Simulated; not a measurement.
# How long does r²SCAN take for Fe2Si?

The system is a crystal of composition Fe2Si. A run at the r²SCAN level (3 atoms, 14×14×14 k mesh) needed 18 s, on 2 threads of an AMD EPYC 9R45 (Zen 5). Every run below took under five minutes.

Cell: 3 atoms, space group I4/mmm, edges of 4.843 Å, angles of 147.7°, 147.7° and 46.3°, 10.78 Å³ per atom. Single points with forces and stress, run with an electronic-structure code. Settings: spin-polarised.
- LDA (all-electron LAPW; 14×14×14 mesh; also bands on a path): 40 s on 4 threads of an Arm Neoverse V2; no gap, pressure −15.5 GPa, largest force 0.057 eV/Å, net moment 2.24 μB
- PBEsol (all-electron LAPW; 14×14×14 mesh; also bands on a path): 41 s on 4 threads of an Arm Neoverse V2; no gap, pressure −8.5 GPa, largest force 0.119 eV/Å, net moment 2.35 μB
- r²SCAN (plane waves to 500 eV with PAW; 14×14×14 mesh): 18 s on 2 threads of an AMD EPYC 9R45 (Zen 5); no gap, pressure 2.1 GPa, largest force 0.761 eV/Å, net moment 3.53 μB
- r²SCAN (plane waves to 500 eV with PAW; 22×22×22 mesh; also populations): 2.4 min on 1 thread of an Intel Xeon 6975P-C (Granite Rapids); no gap, pressure 2.1 GPa, largest force 0.765 eV/Å, net moment 3.53 μB

No ratio to LDA is drawn for r²SCAN (14×14×14 mesh) or r²SCAN (22×22×22 mesh), since the runs differ in hardware and settings.

The r²SCAN (14×14×14 mesh) run was launched with `dft run input.yaml --threads 2 --pin off --max-ram 5632MiB --backend cpu --events-out ev --progress --plain --runs-dir out`.

Times are wall-clock times, each measured once on a shared host, where other jobs can slow it. The program was a development build of December 2026, and later builds may differ in speed. With spin, its times can include a search for a lower state. Some runs may not have reached the lowest state. Results belong to these settings; their convergence is not shown here.
